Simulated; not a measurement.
# C6H7NO2: results and run times by method

C6H7NO2 (SMILES C=Cc1ocnc1OC) has 16 atoms, and is taken here as neutral and with spin multiplicity 1. A run at the CCSD(T)/def2-SVP level (161 basis functions) took 3.0 min, on 2 threads of an Intel Xeon at 2.5 GHz (Skylake/Cascade Lake). Every run below took under five minutes.

Neighbour distances: C–O 1.34 to 1.42 Å, C–N 1.30 to 1.37 Å, C–C 1.34 to 1.44 Å, C–H 1.09 to 1.10 Å. Single points, run with an electronic-structure code. Hardware for each run: 2 threads of an Intel Xeon at 2.5 GHz (Skylake/Cascade Lake).
- MP2 (def2-TZVPP, 377 functions; 9 frozen orbitals): 55 s; energy −437.19196 hartree, correlation energy −1.61916 hartree
- CCSD(T) (def2-SVP, 161 functions; 9 frozen orbitals): 3.0 min; energy −436.48852 hartree, correlation energy −1.41540 hartree

No cost ratio is given, since the runs differ in settings.

Another geometry was used too. Neighbour distances: C–O 1.33 to 1.42 Å, C–N 1.30 to 1.36 Å, C–C 1.33 to 1.43 Å, C–H 1.07 to 1.09 Å. Single point, computed with an electronic-structure code. Settings: def2-SVP (161 functions); no search from other starts. r²SCAN-D4 took 2.1 s on 2 threads of an Intel Xeon 6975P-C (Granite Rapids). Result: energy −437.43996 hartree, HOMO–LUMO gap 3.52 eV.

The CCSD(T)/def2-SVP run was launched with `dft run input.yaml --threads 2 --pin off --max-ram 5220MiB --events-out events.jsonl --progress --plain --runs-dir runs`.

Times are wall-clock times, each measured once on a host shared with other jobs, which makes it rough. The times of the program are those of a development build of December 2026. Unless noted, its times include a search for a lower state from other starts. Results belong to these settings; their convergence is not shown here.
